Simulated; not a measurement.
# SnI4: results and run times by method

SnI4 has 5 atoms, and is taken here as neutral and with spin multiplicity 1. A run at the CCSD(T)/def2-SVP level (130 basis functions) finished in 2.0 min, on 2 threads of an Arm Neoverse V1. Every run below took under five minutes.

Neighbour distances: I–I 2.84 Å, Sn–I 2.73 to 2.90 Å. Single points, computed with an electronic-structure code. Settings: core potential. Each run used 2 threads of an Arm Neoverse V1.
- PBE0 (def2-SVPD, 172 functions; also forces): 15 s; energy −1405.29712 hartree, HOMO–LUMO gap 2.69 eV, dipole 1.78 D
- MP2 (def2-TZVPP, 250 functions; 20 frozen orbitals): 30 s; energy −1402.42021 hartree, correlation energy −2.30312 hartree
- CCSD(T) (def2-SVP, 130 functions; 20 frozen orbitals): 2.0 min; energy −1400.69384 hartree, correlation energy −0.62669 hartree

No ratio to PBE0/def2-SVPD is drawn for MP2/def2-TZVPP or CCSD(T)/def2-SVP, since the runs differ in settings.

Another geometry was used too. Neighbour distances: I–I 2.66 Å, Sn–I 2.73 to 3.45 Å. Single point, run with an electronic-structure code. Settings: def2-SVP (130 functions); no search from other starts; core potential. r²SCAN-D4 took 4.2 s on 2 threads of an Arm Neoverse V1. Result: energy −1405.77595 hartree.

The CCSD(T)/def2-SVP run was launched with `dft run input.yaml --threads 2 --pin off --max-ram 4350MiB --events-out events.jsonl --progress --plain --runs-dir runs`.

Times are wall-clock times, each measured once on a shared host, where other jobs can slow it. The times of the program are those of a development build of December 2026. Unless noted, its times include a search for a lower state from other starts. The results hold for the settings shown, and need not be converged.
